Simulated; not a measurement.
C3H4F3NOS: results and run times by method

C3H4F3NOS (SMILES NC(O)=CSC(F)(F)F) has 13 atoms, and is taken here as neutral and with spin multiplicity 1. A run at the CCSD(T)/def2-SVP level (150 basis functions) finished in 3.4 min, on 2 threads of an Arm Neoverse N1.

Neighbour distances include: C–S 1.75 to 1.84 Å, C–F 1.34 to 1.35 Å, C–O 1.35 Å, C–N 1.36 Å. Single points, run with an electronic-structure code. Each one ran with 2 threads of an Arm Neoverse N1.

Method   Basis                       Energy (hartree)  Correlation energy (hartree)  Wall time  Notes
MP2      def2-TZVPP (346 functions)  −943.16344        −1.83580                      38 s       13 frozen orbitals
CCSD(T)  def2-SVP (150 functions)    −942.02798        −1.50478                      3.4 min    13 frozen orbitals

No ratio is drawn from the two times, since the runs differ in settings.

Another geometry was used too. Neighbour distances include: C–S 1.76 to 1.84 Å, C–F 1.33 to 1.34 Å, C–O 1.35 Å, C–N 1.35 Å. Single point, computed with an electronic-structure code. Settings: def2-SVP (150 functions); no search from other starts. r²SCAN-D4 took 6.9 s on 2 threads of an Arm Neoverse N1. Result: energy −943.59998 hartree, HOMO–LUMO gap 5.08 eV.

The CCSD(T)/def2-SVP run was launched with:
    dft run input.yaml --threads 2 --pin off --max-ram 5220MiB --events-out events.jsonl --progress --plain --runs-dir runs

Each time is the wall time of a single run on a host shared with other jobs, which makes it rough. The times of the program are those of a development build of December 2026. Unless noted, its times include a search for a lower state from other starts. The results hold for the settings shown, and need not be converged.
